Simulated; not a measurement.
# The cost of calculations on Zn17O16

The system is a supercell of composition Zn17O16 with a charge of +2 per cell. A run at the HSE06 level (33 atoms, 1×1×1 shifted k mesh) finished in 9.9 s, on one NVIDIA H100 GPU and 4 threads of an AMD EPYC 7R13 (Zen 3).

Cell: 33 atoms, edges of 6.460, 6.460 and 10.429 Å, angles of 90°, 90° and 120°, 11.42 Å³ per atom. Single points with forces, populations and analysis of states, run with an electronic-structure code. Settings: a 1×1×1 shifted k mesh; no spin polarisation; symmetry off.
- r²SCAN (plane waves to 500 eV with PAW): 15 s on 4 threads of an AMD EPYC 7R13 (Zen 3); gap 3.57 eV, largest force 0.115 eV/Å
- HSE06 (plane waves to 420 eV with PAW): 9.9 s on one NVIDIA H100 GPU and 4 threads of an AMD EPYC 7R13 (Zen 3); gap 5.01 eV, largest force 0.223 eV/Å

No ratio is drawn from the two times, since the runs differ in hardware and settings. At one k point in this cell, the results of HSE06 may be off.

The HSE06 run was launched with `dft run in.yaml --threads 4 --pin off --max-ram 42750MiB --runs-dir r --events-out ev --progress --plain --backend cuda --devices 0, --max-vram 37GiB`.

Each time is the wall time of a single run on a shared host, where other jobs can slow it. Other jobs may have used the GPU too. The times of the program are those of a development build of December 2026. Gaps lie between the cell's highest filled and lowest empty level on the k mesh. The 1×1×1 mesh is coarse, and a denser one would cost more. The results hold for the settings shown, and need not be converged.
